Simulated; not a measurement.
# Timings for HfMo2As4: PBE and r²SCAN

The system is a crystal of composition HfMo2As4. A run at the r²SCAN level (7 atoms, 8×8×8 k mesh) took 2.2 min, on 1 thread of an Arm Neoverse V1. Every run below took under ten minutes.

Cell: 7 atoms, space group I-42m, edges of 5.475 Å, angles of 110.2°, 110.2° and 108.1°, 18.04 Å³ per atom. Single points with forces and stress, run with an electronic-structure code. Settings: an 8×8×8 k mesh; no spin polarisation. Hardware for each run: 1 thread of an Arm Neoverse V1.
- PBE (plane waves to 420 eV with PAW; also bands on a path, DOS, Bader charges, populations and fields on a grid): 5.5 min; no gap, pressure 0.0 GPa, largest force 0.006 eV/Å
- r²SCAN (plane waves to 500 eV with PAW): 2.2 min; no gap, pressure −1.9 GPa, largest force 0.070 eV/Å

No cost ratio is given, since the runs differ in settings.

The r²SCAN run was launched with `dft run input.yaml --threads 1 --pin off --max-ram 2560MiB --backend cpu --events-out ev --progress --plain --runs-dir out`.

Times are wall-clock times, each measured once on a shared host, where other jobs can slow it. The program was a development build of December 2026, and later builds may differ in speed. Results belong to these settings; their convergence is not shown here.
